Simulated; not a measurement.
Cr3O2: results and run times by method

Cr3O2 has 5 atoms, and is taken here as neutral and with spin multiplicity 1. A run at the RPA@PBE/def2-TZVP level (197 basis functions) needed 41 s, on 4 threads of an Arm Neoverse V1, building on an earlier run. Every run below took under a minute.

Neighbour distances: Cr–Cr 1.72 to 2.18 Å, Cr–O 1.78 to 1.85 Å, O–O 1.41 Å. Single points, computed with an electronic-structure code. Settings: no search from other starts. Each one ran with 4 threads of an Arm Neoverse V1.

Method     Basis                      Energy (hartree)  Correlation energy (hartree)  HOMO–LUMO gap (eV)  Dipole (D)  Wall time  Notes
LDA        def2-TZVP (197 functions)  −3276.09468       –                             0.63                –           2.1 s      started from an earlier run
PBE-D4     def2-TZVP (197 functions)  −3282.99554       –                             0.73                4.68        4.2 s      started from an earlier run; also forces
B97M-V     def2-TZVP (197 functions)  −3282.88449       –                             1.19                –           16 s       started from an earlier run
r²SCAN-D4  def2-TZVP (197 functions)  −3283.58073       –                             1.06                –           9.5 s      started from an earlier run
HF         STO-3G (64 functions)      −3244.06526       –                             9.29                –           2.3 s
BHLYP-D4   def2-TZVP (197 functions)  −3283.23040       –                             4.81                –           35 s       started from an earlier run
PBE0-D4    def2-TZVP (197 functions)  −3282.79641       –                             3.13                –           18 s       started from an earlier run
RPA@PBE    def2-TZVP (197 functions)  −3281.78896       −3.38058                      –                   –           41 s       17 frozen orbitals; started from an earlier run

No ratio to PBE-D4/def2-TZVP is drawn for the higher levels, since the runs differ in settings.

The RPA@PBE/def2-TZVP run was launched with:
    dft run in.yaml --threads 4 --pin off --events-out ev --progress --plain --max-ram 4787MiB

Times are wall-clock times, each measured once on a host shared with other jobs, which makes it rough. The program was a development build of December 2026, and later builds may differ in speed. Results belong to these settings; their convergence is not shown here.
